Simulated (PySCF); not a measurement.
# What ωB97X-D and PBE0 cost for C7H6F2O

C7H6F2O (SMILES Oc1ccccc1C(F)F) has 16 atoms, and is taken here as neutral and with spin multiplicity 1. An NMR calculation at the PBE0/6-311G** level (216 basis functions) took 34 s in PySCF, on 1 thread of an Arm Neoverse V2.

Neighbour distances include: C–F 1.36 Å, C–O 1.36 Å, C–C 1.38 to 1.50 Å, O–H 0.97 Å. NMR calculations, run with PySCF 2.14.0 (with in-house routines). Settings: density fitting. Each one ran with 1 thread of an Arm Neoverse V2.
- PBE0 (6-311G**, 216 functions): 34 s; mean C shielding 60.1 ppm, mean H shielding 25.17 ppm, HOMO–LUMO gap 6.19 eV
- ωB97X-D (cc-pVDZ, 170 functions; also field gradients): 59 s; mean C shielding 72.6 ppm, mean H shielding 25.18 ppm, HOMO–LUMO gap 9.71 eV

No ratio is drawn from the two times, since the runs differ in settings.

Times are wall-clock times, each measured once on a host shared with other jobs, which makes it rough. Results belong to these settings; their convergence is not shown here.
